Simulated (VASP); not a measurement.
# Timings for FeF3: PBE and r²SCAN

The system is a crystal of composition FeF3. A run at the r²SCAN+U level (8 atoms, 8×8×6 k mesh) finished in 76 min in VASP, with 1 MPI rank on an AMD EPYC (Zen 5).

Cell: 8 atoms, space group Cmc2_1, edges of 7.291, 7.291 and 4.753 Å, angles of 90°, 90° and 154.7°, 13.49 Å³ per atom. Single points with forces, stress and populations, run with VASP 6.6.1. Settings: an 8×8×6 k mesh; spin-polarised.
- PBE+U (plane waves to 600 eV with PAW (F, Fe); U = 3.3 eV on Fe): 21 min with 1 MPI rank on an Intel Xeon (Emerald Rapids); gap 2.50 eV, pressure −2.0 GPa, largest force 0.212 eV/Å, net moment 10.00 μB
- r²SCAN+U (plane waves to 660 eV with PAW (F, Fe); U = 3.3 eV on Fe; also fields on a grid): 76 min with 1 MPI rank on an AMD EPYC (Zen 5); gap 3.49 eV, pressure −7.0 GPa, largest force 0.571 eV/Å, net moment 10.00 μB

No cost ratio is given, since the runs differ in hardware and settings. The time of r²SCAN+U includes a first step with PBE, which took 23 min.

Each step of the r²SCAN+U run was launched with `mpirun -np 1 vasp_std > vasp.out`.

Times are wall-clock times, each measured once on a shared host, where other jobs can slow it. Gaps are read on the k mesh, which can miss the band edges. Results belong to these settings; their convergence is not shown here.
